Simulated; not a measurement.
# How long does CCSD(T) take for CHOSe?

CHOSe has 4 atoms, and is taken here with a charge of +1 and with spin multiplicity 1. A run at the CCSD(T)/def2-TZVPP level (124 basis functions) finished in 9.5 s, on 2 threads of an Intel Xeon Platinum 8488C (Sapphire Rapids).

Neighbour distances: Se–O 1.93 Å, C–Se 1.85 Å, C–O 1.45 Å, O–H 0.99 Å. Single points, computed with an electronic-structure code. Settings: def2-TZVPP (124 functions). Each run used 2 threads of an Intel Xeon Platinum 8488C (Sapphire Rapids).
- PBE-D4: 0.70 s; energy −2514.57033 hartree
- r²SCAN-D4: 1.4 s; energy −2514.96952 hartree
- B3LYP-D4: 0.95 s; energy −2515.07589 hartree
- PBE0-D4: 0.90 s; energy −2514.62787 hartree, HOMO–LUMO gap 4.42 eV
- ωB97M-V: 3.0 s; energy −2514.87378 hartree
- CCSD(T) (11 frozen orbitals): 9.5 s; energy −2513.40004 hartree, correlation energy −0.67937 hartree

With matching settings and hardware, ωB97M-V took about 2.1 times as long as r²SCAN-D4, and CCSD(T) about 6.8 times. No ratio to r²SCAN-D4 is drawn for B3LYP-D4 or PBE0-D4, because of a very short run.

The CCSD(T) run was launched with `dft run in.yaml --threads 2 --pin off --events-out ev --progress --plain --max-ram 4352MiB`.

Times are wall-clock times, each measured once on a shared host, where other jobs can slow it. The program was a development build of December 2026, and later builds may differ in speed. Unless noted, its times include a search for a lower state from other starts. Results belong to these settings; their convergence is not shown here.
